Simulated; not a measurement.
# Si7H3 at 3 levels of theory: results, times and hardware

Si7H3 has 10 atoms, and is taken here with a charge of −1 and with spin multiplicity 1. A run at the PBE0-D4/def2-TZVPD level (328 basis functions) took 15 s, on 4 threads of an Arm Neoverse V1. Every run below took under a minute.

Neighbour distances: Si–Si 2.32 to 2.71 Å, Si–H 1.54 to 1.75 Å. Single points, computed with an electronic-structure code. Settings: def2-TZVPD (328 functions); no search from other starts. Each run used 4 threads of an Arm Neoverse V1.

| Method | Energy (hartree) | HOMO–LUMO gap (eV) | Wall time | Notes |
| --- | --- | --- | --- | --- |
| PBE-D4 | −2027.32431 | 0.86 | 7.5 s | started from an earlier run |
| CAM-B3LYP-D4 | −2028.28269 | 4.02 | 19 s | started from an earlier run |
| PBE0-D4 | −2027.48203 | 2.15 | 15 s |  |

No ratio to PBE-D4 is drawn for CAM-B3LYP-D4 or PBE0-D4, because of different settings or a start from an earlier run.

The PBE0-D4 run was launched with `dft run in.yaml --threads 4 --pin off --events-out ev --progress --plain --max-ram 4787MiB`.

Times are wall-clock times, each measured once on a host shared with other jobs, which makes it rough. The times of the program are those of a development build of December 2026. Results belong to these settings; their convergence is not shown here.
